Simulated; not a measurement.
How long does CCSD(T) take for C2H6ClFSi2?

C2H6ClFSi2 (SMILES F[Si]1(Cl)CC[SiH2]1) has 12 atoms, and is taken here as neutral and with spin multiplicity 1. A run at the CCSD(T)/def2-SVP level (126 basis functions) finished in 22 s, on 2 threads of an Intel Xeon at 2.7 GHz. Every run below took under a minute.

Neighbour distances include: Si–Cl 2.07 Å, Si–Si 2.33 Å, Si–F 1.63 Å, Si–C 1.89 to 1.93 Å. Single points, run with an electronic-structure code. Hardware for each run: 2 threads of an Intel Xeon at 2.7 GHz.

Method   Basis                       Energy (hartree)  Correlation energy (hartree)  Wall time  Notes
MP2      def2-TZVPP (303 functions)  −1217.26198       −1.01564                      16 s       18 frozen orbitals
CCSD(T)  def2-SVP (126 functions)    −1216.53026       −0.86873                      22 s       18 frozen orbitals

No cost ratio is given, since the runs differ in settings.

Another geometry was used too. Neighbour distances include: Si–Cl 2.02 Å, Si–Si 2.31 Å, Si–F 1.63 Å, Si–C 1.92 to 1.93 Å. Single point, run with an electronic-structure code. Settings: def2-SVP (126 functions); no search from other starts. r²SCAN-D4 took 3.6 s on 2 threads of an Intel Xeon at 2.7 GHz. Result: energy −1218.31300 hartree.

The CCSD(T)/def2-SVP run was launched with:
    dft run input.yaml --threads 2 --pin off --max-ram 4350MiB --events-out events.jsonl --progress --plain --runs-dir runs

Times are wall-clock times, each measured once on a host shared with other jobs, which makes it rough. The times of the program are those of a development build of December 2026. Unless noted, its times include a search for a lower state from other starts. The results hold for the settings shown, and need not be converged.
